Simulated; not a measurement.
# Timings for CH8ClNOSi2: PBE, CCSD(T) and more

CH8ClNOSi2 (SMILES CO[SiH2]N[SiH2]Cl) has 14 atoms, and is taken here as neutral and with spin multiplicity 1. A run at the CCSD(T)/def2-TZVPP level (331 basis functions) finished in 8.5 s, on one NVIDIA H100 GPU and 2 threads of an AMD EPYC 7R13 (Zen 3).

Neighbour distances include: Si–Cl 2.06 Å, Si–O 1.64 Å, Si–N 1.71 to 1.72 Å, C–O 1.41 Å. Single points, computed with an electronic-structure code. Each run used one NVIDIA H100 GPU and 2 threads of an AMD EPYC 7R13 (Zen 3).

| Method | Basis | Energy (hartree) | Correlation energy (hartree) | HOMO–LUMO gap (eV) | Dipole (D) | Wall time | Notes |
| --- | --- | --- | --- | --- | --- | --- | --- |
| PBE-D4 | def2-TZVPP (331 functions) | −1211.63761 | – | 6.09 | 2.26 | 2.0 s | also forces |
| r²SCAN-D4 | def2-TZVPP (331 functions) | −1212.15786 | – | 6.85 | 2.33 | 2.5 s | also forces |
| B3LYP-D4 | def2-TZVPP (331 functions) | −1212.41446 | – | 7.96 | 2.32 | 2.4 s | also forces |
| PBE0-D4 | def2-TZVPP (331 functions) | −1211.74750 | – | 8.41 | – | 2.3 s |  |
| ωB97X-V | def2-TZVPP (331 functions) | −1212.11984 | – | 12.82 | – | 2.7 s |  |
| B2PLYP | def2-TZVPP (331 functions) | −1211.83113 | – | – | – | 3.0 s | 18 frozen orbitals |
| MP2 | def2-QZVPP (621 functions) | −1210.64764 | −1.13655 | – | – | 4.2 s | 18 frozen orbitals |
| CCSD(T) | def2-TZVPP (331 functions) | −1210.62957 | −1.15875 | – | – | 8.5 s | 18 frozen orbitals |

No ratio to PBE-D4/def2-TZVPP is drawn for the higher levels, because of different settings or a GPU on a shared host.

The CCSD(T)/def2-TZVPP run was launched with `dft run in.yaml --threads 2 --pin off --events-out ev --progress --plain --max-ram 20480MiB --backend cuda --devices 0, --max-vram 18GiB`.

Times are wall-clock times, each measured once on a host shared with other jobs, which makes it rough. Other jobs may have used the GPU too. The times of the program are those of a development build of December 2026. Unless noted, its times include a search for a lower state from other starts. Results belong to these settings; their convergence is not shown here.
